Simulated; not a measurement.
# Timings for MgZnBH: HF and r²SCAN

MgZnBH (SMILES [B+]1[MgH-][Zn]1) has 4 atoms, and is taken here as neutral and with spin multiplicity 3, which need not be its ground state. A run at the r²SCAN-D4/def2-SVP level (68 basis functions) finished in 4.8 s, on 1 thread of an Arm Neoverse V2. Every run below took under ten seconds.

Neighbour distances: Mg–Zn 3.08 Å, Zn–B 2.00 Å, Mg–B 2.07 Å, Mg–H 1.78 Å. Single points, run with an electronic-structure code. Settings: unrestricted. Each one ran with 1 thread of an Arm Neoverse V2.
- r²SCAN-D4 (def2-SVP, 68 functions; no search from other starts): 4.8 s; energy −2004.34482 hartree
- HF (STO-3G, 33 functions): 6.9 s; energy −1979.36164 hartree

No cost ratio is given, since the runs differ in settings. ⟨S²⟩ of the unrestricted determinant reaches 3.27, against 2.00 for a pure spin state.

The r²SCAN-D4/def2-SVP run was launched with `dft run input.yaml --threads 1 --pin off --max-ram 2610MiB --events-out events.jsonl --progress --plain --runs-dir runs`.

Each time is the wall time of a single run on a shared host, where other jobs can slow it. The program was a development build of December 2026, and later builds may differ in speed. Unless noted, its times include a search for a lower state from other starts. The results hold for the settings shown, and need not be converged.
